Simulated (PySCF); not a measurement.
Timings for C3H9Pm: BLYP, B3LYP and more

C3H9Pm has 13 atoms, and is taken here as neutral and with spin multiplicity 1. A run at the B3LYP level (120 basis functions) took 17 s in PySCF, on 2 threads of an Arm Neoverse V1, building on an earlier run. Every run below took under a minute.

Neighbour distances: Pm–C 2.42 Å, C–H 1.11 Å. Single points with forces, run with PySCF 2.14.0. Settings: Pm lcecp-1-SVP with ECP50, C def2-SVP, H def2-SVP (120 functions); density fitting; 4 f electrons in the core, outside the multiplicity; started from an earlier run. Each one ran with 2 threads of an Arm Neoverse V1.

Method     Energy (hartree)  HOMO–LUMO gap (eV)  Dipole (D)  Wall time
BLYP       −153.58730        2.53                4.13        15 s
BP86       −153.77060        2.86                4.16        12 s
M06-L      −153.69076        3.58                4.89        14 s
B3LYP      −153.72790        4.00                4.54        17 s
CAM-B3LYP  −153.58374        6.44                4.86        18 s
ωB97X      −153.67091        8.60                5.08        10 s

No ratio to BLYP is drawn for the higher levels, because of a start from an earlier run.

The B3LYP run was launched with:
    OMP_NUM_THREADS=2 python run.py

Each time is the wall time of a single run on a shared host, where other jobs can slow it. The results hold for the settings shown, and need not be converged.
